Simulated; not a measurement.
# BNO at 3 levels of theory: results, times and hardware

BNO has 3 atoms, and is taken here as neutral and with spin multiplicity 1. A run at the CCSD(T)/def2-TZVPP level (93 basis functions) finished in 10 s, on 1 thread of an Intel Xeon at 2.5 GHz (Skylake/Cascade Lake). Every run below took under a minute.

Neighbour distances: B–O 1.24 Å, B–N 1.38 Å. Single points, computed with an electronic-structure code. Each one ran with 1 thread of an Intel Xeon at 2.5 GHz (Skylake/Cascade Lake).
- PBE0 (def2-TZVPD, 114 functions; also forces): 3.6 s; energy −154.57309 hartree, HOMO–LUMO gap 2.12 eV, dipole 0.71 D
- CCSD(T) (def2-TZVPP, 93 functions; 3 frozen orbitals): 10 s; energy −154.46557 hartree, correlation energy −0.51782 hartree

No cost ratio is given, since the runs differ in settings.

Another geometry was used too. Neighbour distances: B–O 1.21 Å, B–N 1.35 Å. Single point, computed with an electronic-structure code. Settings: def2-SVP (42 functions); no search from other starts. r²SCAN-D4 took 1.6 s on 1 thread of an Intel Xeon at 2.5 GHz (Skylake/Cascade Lake). Result: energy −154.48670 hartree.

The CCSD(T)/def2-TZVPP run was launched with `dft run input.yaml --threads 1 --pin off --max-ram 2610MiB --events-out events.jsonl --progress --plain --runs-dir runs`.

Times are wall-clock times, each measured once on a shared host, where other jobs can slow it. The times of the program are those of a development build of December 2026. Unless noted, its times include a search for a lower state from other starts. The results hold for the settings shown, and need not be converged.
